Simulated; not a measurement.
What LDA and CCSD(T) cost for BGeNH6O2

BGeNH6O2 (SMILES [NH2][GeH]([OH])[BH]O) has 11 atoms, and is taken here as neutral and with spin multiplicity 1. A run at the CCSD(T)/def2-TZVPP level (256 basis functions) finished in 5.8 min, on 4 threads of an Arm Neoverse V1.

Neighbour distances include: Ge–O 1.80 Å, Ge–N 1.84 Å, B–Ge 2.08 Å, B–O 1.35 Å. Single points, run with an electronic-structure code. Hardware for each run: 4 threads of an Arm Neoverse V1.

Method        Basis                       Energy (hartree)  Correlation energy (hartree)  HOMO–LUMO gap (eV)  Dipole (D)  Wall time  Notes
LDA           def2-TZVPP (256 functions)  −2305.84841       –                             3.45                –           1.6 s
revPBE-D4     def2-TZVPP (256 functions)  −2310.62512       –                             3.59                –           2.6 s
B97M-V        def2-TZVPP (256 functions)  −2310.40773       –                             4.18                –           12 s
r²SCAN-D4     def2-TZVPP (256 functions)  −2310.71270       –                             4.14                3.24        6.5 s      also forces
CAM-B3LYP-D4  def2-TZVPP (256 functions)  −2310.88331       –                             8.52                –           4.6 s
HSE06-D4      def2-TZVPP (256 functions)  −2310.31277       –                             5.19                –           4.3 s
PBE0-D4       def2-TZVPP (256 functions)  −2310.32415       –                             5.98                –           4.0 s
PBE-QIDH      def2-TZVPP (256 functions)  −2309.96321       –                             –                   –           7.5 s      13 frozen orbitals
MP2           def2-QZVPP (497 functions)  −2309.33613       −1.37926                      –                   –           32 s       13 frozen orbitals
RPA@PBE       def2-TZVPP (256 functions)  −2309.48364       −1.65374                      –                   –           9.0 s      13 frozen orbitals
CCSD(T)       def2-TZVPP (256 functions)  −2309.02055       −1.11689                      –                   –           5.8 min    13 frozen orbitals

At the same numerical settings on the same kind of machine, PBE-QIDH/def2-TZVPP took about 4.8 times as long as LDA/def2-TZVPP, RPA@PBE/def2-TZVPP about 5.8 times and CCSD(T)/def2-TZVPP about 230 times. No ratio to LDA/def2-TZVPP is drawn for r²SCAN-D4/def2-TZVPP or MP2/def2-QZVPP, since the runs differ in settings.

The CCSD(T)/def2-TZVPP run was launched with:
    dft run in.yaml --threads 4 --pin off --events-out ev --progress --plain --max-ram 10444MiB

Times are wall-clock times, each measured once on a host shared with other jobs, which makes it rough. The program was a development build of December 2026, and later builds may differ in speed. Unless noted, its times include a search for a lower state from other starts. Results belong to these settings; their convergence is not shown here.
